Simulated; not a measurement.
# SiNHOBrCl at 2 levels of theory: results, times and hardware

SiNHOBrCl (SMILES Cl[Si]1(Br)NO1) has 6 atoms, and is taken here as neutral and with spin multiplicity 3, which need not be its ground state. A run at the PBE0/def2-TZVPD level (232 basis functions) needed 1.7 min, on 1 thread of an AMD EPYC (Zen 3).

Neighbour distances include: Si–Br 2.18 Å, Si–Cl 2.02 Å, Si–O 1.64 Å, Si–N 1.72 Å. Single point, computed with an electronic-structure code. Settings: def2-TZVPD (232 functions); unrestricted. PBE0 took 1.7 min on 1 thread of an AMD EPYC (Zen 3). Result: energy −3453.70309 hartree.

Another geometry was used too. Neighbour distances include: Si–Br 2.18 Å, Si–Cl 1.97 Å, Si–O 1.63 Å, Si–N 1.71 Å. Single point, computed with an electronic-structure code. Settings: def2-SVP (101 functions); unrestricted; no search from other starts. r²SCAN-D4 took 16 s on 1 thread of an AMD EPYC (Zen 3). Result: energy −3453.53019 hartree.

The PBE0/def2-TZVPD run was launched with `dft run input.yaml --threads 1 --pin off --max-ram 2610MiB --events-out events.jsonl --progress --plain --runs-dir runs`.

Each time is the wall time of a single run on a shared host, where other jobs can slow it. The program was a development build of December 2026, and later builds may differ in speed. Unless noted, its times include a search for a lower state from other starts. The results hold for the settings shown, and need not be converged.
